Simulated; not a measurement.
# Timings for Sr2ZrTiO6: PBEsol and HSE06

The system is a periodic cell of composition Sr2ZrTiO6. A run at the HSE06 level (40 atoms, 1×1×1 shifted k mesh) finished in 15 s, on one NVIDIA H100 GPU and 4 threads of an AMD EPYC 7R13 (Zen 3).

Cell: 40 atoms, space group Cc, edges of 7.996 Å, angles of 90°, 12.78 Å³ per atom. Single point with forces, populations, fields on a grid and analysis of states, run with an electronic-structure code. Settings: plane waves to 420 eV with PAW; a 1×1×1 shifted k mesh; no spin polarisation; symmetry off. HSE06 took 15 s on one NVIDIA H100 GPU and 4 threads of an AMD EPYC 7R13 (Zen 3). Result: gap 4.84 eV, largest force 0.230 eV/Å.

Starting cell: 40 atoms, edges of 8.021 Å, angles of 90°, 12.90 Å³ per atom. Relaxation of the atoms and part of the cell, computed with an electronic-structure code. Further output: populations. Settings: plane waves to 420 eV with PAW; a 1×1×1 shifted k mesh; no spin polarisation; symmetry off. PBEsol took 30 s on one NVIDIA H100 GPU and 4 threads of an AMD EPYC 7R13 (Zen 3). Result: relaxed volume 12.78 Å³/atom, gap 3.24 eV.

The HSE06 run was launched with `dft run in.yaml --threads 4 --pin off --max-ram 42750MiB --runs-dir r --events-out ev --progress --plain --backend cuda --devices 0, --max-vram 37GiB`.

Times are wall-clock times, each measured once on a shared host, where other jobs can slow it. Other jobs may have used the GPU too. The program was a development build of December 2026, and later builds may differ in speed. Gaps are read on the k mesh, which can miss the band edges. The 1×1×1 mesh is coarse, and a denser one would cost more. The results hold for the settings shown, and need not be converged.
